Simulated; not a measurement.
# Si2NH6OF: results and run times by method

Si2NH6OF (SMILES O[SiH2]N[SiH2]F) has 11 atoms, and is taken here as neutral and with spin multiplicity 3, which need not be its ground state. A run at the LC-ωPBE/aug-pcseg-2 level (376 basis functions) needed 44 s, on 4 threads of an Arm Neoverse V1.

Neighbour distances include: Si–F 1.60 Å, Si–O 1.64 Å, Si–N 1.71 to 1.73 Å, Si–H 1.48 to 1.49 Å. Single points with forces, run with an electronic-structure code. Settings: unrestricted. Hardware for each run: 4 threads of an Arm Neoverse V1.

| Method | Basis | Energy (hartree) | Dipole (D) | Wall time |
| --- | --- | --- | --- | --- |
| LC-ωPBE | aug-pcseg-2 (376 functions) | −812.15926 | 5.68 | 44 s |
| ωB97X | cc-pVTZ-DK (242 functions) | −813.74401 | 2.57 | 50 s |

No cost ratio is given, since the runs differ in settings.

The LC-ωPBE/aug-pcseg-2 run was launched with `dft run in.yaml --threads 4 --pin off --events-out ev --progress --plain --max-ram 10444MiB`.

Times are wall-clock times, each measured once on a host shared with other jobs, which makes it rough. The times of the program are those of a development build of December 2026. Unless noted, its times include a search for a lower state from other starts. Results belong to these settings; their convergence is not shown here.
